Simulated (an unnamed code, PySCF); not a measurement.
# How long does PBE0 take for C3H6Br?

C3H6Br (SMILES [CH2]CCBr) has 10 atoms, and is taken here as neutral and with spin multiplicity 2. A run at the PBE0-D3(BJ)/def2-TZVP level (177 basis functions) needed 14 s in PySCF, on 1 thread of an Arm Neoverse V1.

Neighbour distances: C–Br 1.95 Å, C–C 1.48 to 1.52 Å, C–H 1.09 to 1.11 Å. Single points, computed with PySCF 2.14.0 (with in-house routines). Settings: def2-TZVP (177 functions); unrestricted; density fitting. Hardware for each run: 1 thread of an Arm Neoverse V1.
- BLYP-D3(BJ): 18 s; energy −2692.03733 hartree, dipole 1.99 D
- OPBE: 18 s; energy −2692.75896 hartree, dipole 2.01 D
- PBE0-D3(BJ): 14 s; energy −2691.62882 hartree, dipole 2.09 D

With matching settings and hardware, PBE0-D3(BJ) took about 0.77 times as long as BLYP-D3(BJ). A ratio under one can come from fewer iterations or a quieter host.

Another geometry was used too. Neighbour distances: C–Br 1.96 Å, C–C 1.47 to 1.54 Å, C–H 1.07 to 1.09 Å. Single point, run with the unnamed code. Settings: def2-SVP (104 functions); unrestricted; no search from other starts. r²SCAN-D4 result: energy −2691.54381 hartree.

The r²SCAN-D4/def2-SVP run was launched with `dft run input.yaml --threads 2 --pin off --max-ram 4350MiB --events-out events.jsonl --progress --plain --runs-dir runs`.

Each time is the wall time of a single run on a shared host, where other jobs can slow it. The results hold for the settings shown, and need not be converged.
